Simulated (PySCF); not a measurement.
The cost of calculations on C7H10O2

C7H10O2 (SMILES CC(=O)C1CCC2OC21) has 19 atoms, and is taken here as neutral and with spin multiplicity 1. A run at the PBE0/def2-SVP level (176 basis functions) finished in 11 s in PySCF, on 1 thread of an Arm Neoverse V2.

Neighbour distances: C–O 1.20 to 1.40 Å, C–C 1.46 to 1.55 Å, C–H 1.08 to 1.09 Å. NMR calculation, computed with PySCF 2.14.0 (with in-house routines). Settings: pcSseg-1 (203 functions); density fitting; continuum solvent, chloroform. WP04 took 27 s on 1 thread of an Arm Neoverse V2. Result: mean C shielding 105.4 ppm, mean H shielding 29.67 ppm, HOMO–LUMO gap 5.66 eV.

The geometry is the same as above. Single point, run with PySCF 2.14.0 (with in-house routines). Settings: def2-SVP (176 functions); density fitting; continuum solvent, chloroform. PBE0 took 11 s on 1 thread of an Arm Neoverse V2. Result: energy −422.39333 hartree, HOMO–LUMO gap 6.85 eV, dipole 2.68 D.

Times are wall-clock times, each measured once on a shared host, where other jobs can slow it. Results belong to these settings; their convergence is not shown here.
